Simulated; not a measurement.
# The cost of calculations on C3H10B2N2

C3H10B2N2 (SMILES BNBNCC=C) has 17 atoms, and is taken here as neutral and with spin multiplicity 1. A run at the CCSD(T)/def2-SVP level (148 basis functions) took 38 s, on 4 threads of an Arm Neoverse V1. Every run below took under a minute.

Neighbour distances include: C–N 1.45 Å, C–C 1.34 to 1.51 Å, B–N 1.40 to 1.45 Å, N–H 1.02 Å. Single points, run with an electronic-structure code. Each one ran with 4 threads of an Arm Neoverse V1.

| Method | Basis | Energy (hartree) | Correlation energy (hartree) | Wall time | Notes |
| --- | --- | --- | --- | --- | --- |
| MP2 | def2-TZVPP (357 functions) | −278.99935 | −1.11433 | 9.9 s | 7 frozen orbitals |
| CCSD(T) | def2-SVP (148 functions) | −278.59475 | −1.01713 | 38 s | 7 frozen orbitals |

No cost ratio is given, since the runs differ in settings.

Another geometry was used too. Neighbour distances include: C–N 1.44 Å, C–C 1.32 to 1.51 Å, B–N 1.39 to 1.44 Å, N–H 1.01 Å. Single point, run with an electronic-structure code. Settings: def2-SVP (148 functions); no search from other starts. r²SCAN-D4 took 2.3 s on 4 threads of an Arm Neoverse V1. Result: energy −279.23360 hartree.

The CCSD(T)/def2-SVP run was launched with `dft run input.yaml --threads 4 --pin off --max-ram 7830MiB --events-out events.jsonl --progress --plain --runs-dir runs`.

Times are wall-clock times, each measured once on a host shared with other jobs, which makes it rough. The program was a development build of December 2026, and later builds may differ in speed. Unless noted, its times include a search for a lower state from other starts. Results belong to these settings; their convergence is not shown here.
